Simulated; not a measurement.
Timings for SiH6SO2: PBE, CCSD(T) and more

SiH6SO2 has 10 atoms, and is taken here as neutral and with spin multiplicity 1. A run at the CCSD(T)/def2-TZVPP level (230 basis functions) finished in 99 s, on 4 threads of an Arm Neoverse V1. Every run below took under five minutes.

Neighbour distances: Si–O 1.63 to 1.65 Å, S–H 1.34 to 1.35 Å, Si–H 1.48 Å, O–H 0.96 to 0.97 Å. No bond of normal length joins SiH4O2 and H2S, which come within 2.47 Å. The geometry need not be a minimum. Single points, run with an electronic-structure code. Each run used 4 threads of an Arm Neoverse V1.

Method     Basis                       Energy (hartree)  Correlation energy (hartree)  HOMO–LUMO gap (eV)  Wall time  Notes
LDA        def2-TZVPP (230 functions)  −838.27732        –                             –                   1.1 s
PBE-D4     def2-TZVPP (230 functions)  −841.44501        –                             –                   1.8 s
B97M-V     def2-TZVPP (230 functions)  −841.70882        –                             –                   8.0 s
r²SCAN-D4  def2-TZVPP (230 functions)  −841.80414        –                             –                   3.7 s
HF         STO-3G (34 functions)       −829.94160        –                             –                   0.10 s
B3LYP-D4   def2-TZVPP (230 functions)  −841.98977        –                             –                   2.4 s
PBE0-D4    def2-TZVPP (230 functions)  −841.50930        –                             8.22                2.6 s
ωB97M-V    def2-TZVPP (230 functions)  −841.83281        –                             –                   7.5 s
PBE-QIDH   def2-TZVPP (230 functions)  −841.31992        –                             –                   4.6 s      12 frozen orbitals
MP2        def2-QZVPP (434 functions)  −840.78458        −0.87419                      –                   17 s       12 frozen orbitals
RPA@PBE    def2-TZVPP (230 functions)  −841.15244        −1.32558                      –                   4.3 s      12 frozen orbitals
CCSD(T)    def2-TZVPP (230 functions)  −840.76156        −0.87972                      –                   99 s       12 frozen orbitals

With matching settings and hardware, PBE-QIDH/def2-TZVPP took about 2.5 times as long as PBE-D4/def2-TZVPP, RPA@PBE/def2-TZVPP about 2.4 times and CCSD(T)/def2-TZVPP about 55 times. No ratio to PBE-D4/def2-TZVPP is drawn for MP2/def2-QZVPP, since the runs differ in settings.

The CCSD(T)/def2-TZVPP run was launched with:
    dft run in.yaml --threads 4 --pin off --events-out ev --progress --plain --max-ram 9574MiB

Each time is the wall time of a single run on a shared host, where other jobs can slow it. The program was a development build of December 2026, and later builds may differ in speed. Unless noted, its times include a search for a lower state from other starts. The results hold for the settings shown, and need not be converged.
